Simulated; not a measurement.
# InGaP2: results and run times by method

InGaP2 has 4 atoms, and is taken here with a charge of +1 and with spin multiplicity 2. A run at the CCSD(T)/def2-TZVPP level (182 basis functions) needed 8.0 min, on 4 threads of an Arm Neoverse V1, building on an earlier run. Every run below took under ten minutes.

Neighbour distances: In–P 2.80 Å, Ga–P 2.56 Å, P–P 2.09 Å. Single points, run with an electronic-structure code. Settings: unrestricted; no search from other starts; core potential. Each one ran with 4 threads of an Arm Neoverse V1.
- PBE-D4 (def2-TZVP, 172 functions; started from an earlier run): 8.0 s; energy −2796.92859 hartree
- r²SCAN-D4 (def2-TZVP, 172 functions; started from an earlier run): 31 s; energy −2797.51182 hartree
- PBE0-D4 (def2-TZVP, 172 functions): 20 s; energy −2797.00261 hartree
- CCSD(T) (def2-TZVPP, 182 functions; 23 frozen orbitals; started from an earlier run): 8.0 min; energy −2794.54465 hartree, correlation energy −0.77893 hartree

No ratio to PBE-D4/def2-TZVP is drawn for r²SCAN-D4/def2-TZVP, PBE0-D4/def2-TZVP or CCSD(T)/def2-TZVPP, because of different settings or a start from an earlier run. ⟨S²⟩ of the unrestricted determinant reaches 1.25, against 0.75 for a pure spin state. The T1 diagnostic reaches 0.059, so coupled cluster is less dependable here than usual.

The CCSD(T)/def2-TZVPP run was launched with `dft run in.yaml --threads 4 --pin off --events-out ev --progress --plain --max-ram 4787MiB`.

Times are wall-clock times, each measured once on a shared host, where other jobs can slow it. The program was a development build of December 2026, and later builds may differ in speed. The results hold for the settings shown, and need not be converged.
